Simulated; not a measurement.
# Timings for YbCu2Si2: PBE, r²SCAN and more

The system is a crystal of composition YbCu2Si2. A relaxation of cell and atoms at the r²SCAN level (5 atoms, 12×12×12 k mesh) needed 2.0 min, on 2 threads of a virtual AMD Turin (Zen 5).

Starting cell: 5 atoms, space group I4/mmm, edges of 5.672 Å, angles of 138.3°, 138.3° and 60.4°, 15.97 Å³ per atom. Relaxations of cell and atoms, computed with an electronic-structure code. Settings: no spin polarisation.

| Method | Basis | k mesh | Relaxed volume (Å³/atom) | Gap (eV) | Wall time | Hardware | Notes |
| --- | --- | --- | --- | --- | --- | --- | --- |
| PBE | PAW, 420 eV | 14×14×14 | 15.84 | none | 5.7 min | 2 threads, Arm Neoverse N1 |  |
| PBEsol | PAW, 420 eV | 18×18×18 | 15.16 | none | 14 min | 1 thread, Arm Neoverse V2 |  |
| r²SCAN | PAW, 500 eV | 12×12×12 | 15.50 | none | 2.0 min | 2 threads, virtual AMD Turin (Zen 5) | also fields on a grid |

No ratio to PBE is drawn for r²SCAN, since the runs differ in hardware and settings.

The r²SCAN run was launched with `dft run input.yaml --threads 2 --pin off --max-ram 5120MiB --backend cpu --events-out ev --progress --plain --runs-dir out`.

Times are wall-clock times, each measured once on a host shared with other jobs, which makes it rough. The program was a development build of December 2026, and later builds may differ in speed. The results hold for the settings shown, and need not be converged.
